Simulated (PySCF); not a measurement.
# The cost of calculations on C2H4F3O

C2H4F3O (SMILES [OH2+]CC(F)(F)F) has 10 atoms, and is taken here with a charge of +1 and with spin multiplicity 1. A run at the PBE0-D3(BJ)/def2-TZVP level (210 basis functions) finished in 15 s in PySCF, on 1 thread of an Arm Neoverse N1. Every run below took under a minute.

Neighbour distances include: C–F 1.30 to 1.33 Å, C–O 1.48 Å, C–C 1.52 Å, O–H 0.98 Å. Single points, run with PySCF 2.14.0 (with in-house routines). Settings: def2-TZVP (210 functions); density fitting. Each run used 1 thread of an Arm Neoverse N1.

| Method | Energy (hartree) | HOMO–LUMO gap (eV) | Wall time |
| --- | --- | --- | --- |
| BLYP-D3(BJ) | −453.19214 | 7.09 | 25 s |
| PBE-D3(BJ) | −452.79927 | 7.16 | 25 s |
| r²SCAN-D3(BJ) | −453.05292 | 8.20 | 41 s |
| HF | −451.14794 | 17.91 | 4.0 s |
| B97-2 | −453.11102 | 9.74 | 12 s |
| LC-ωPBE | −453.00326 | 15.25 | 26 s |
| PBE0-D3(BJ) | −452.80478 | 10.05 | 15 s |

On like hardware and at like settings, PBE0-D3(BJ) took about 0.58 times as long as PBE-D3(BJ). A ratio under one can come from fewer iterations or a quieter host. No ratio to PBE-D3(BJ) is drawn for r²SCAN-D3(BJ), since the runs differ in settings.

Times are wall-clock times, each measured once on a host shared with other jobs, which makes it rough. The results hold for the settings shown, and need not be converged.
